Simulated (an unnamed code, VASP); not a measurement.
# What r²SCAN cost for MgAl2C2

The system is a crystal of composition MgAl2C2. A relaxation of cell and atoms at the r²SCAN+rVV10 level (10 atoms, 6×6×6 k mesh) needed 54 min in VASP, with 1 MPI rank on an Intel Xeon (Emerald Rapids).

Starting cell: 10 atoms, space group I4_1/amd, edges of 6.091 Å, angles of 130.6°, 130.6° and 72.4°, 12.73 Å³ per atom. Relaxation of cell and atoms, computed with VASP 6.6.1. Settings: plane waves to 660 eV with PAW (Al, C, Mg); a 6×6×6 k mesh; no spin polarisation. r²SCAN+rVV10 took 54 min with 1 MPI rank on an Intel Xeon (Emerald Rapids). Result: relaxed volume 12.70 Å³/atom, no gap.

The time of r²SCAN+rVV10 includes a first relaxation with PBE, which took 9.4 min.

Starting cell: 10 atoms, space group I4_1/amd, edges of 5.836 Å, angles of 129.3°, 129.3° and 74.5°, 11.60 Å³ per atom. Relaxation of cell and atoms, computed with the unnamed code. Settings: plane waves to 420 eV with PAW; a 6×6×6 k mesh; no spin polarisation; PBEsol. Result: relaxed volume 12.73 Å³/atom, no gap.

Each step of the r²SCAN+rVV10 run was launched with `mpirun -np 1 vasp_std > vasp.out`.

Each time is the wall time of a single run on a host shared with other jobs, which makes it rough. Results belong to these settings; their convergence is not shown here.
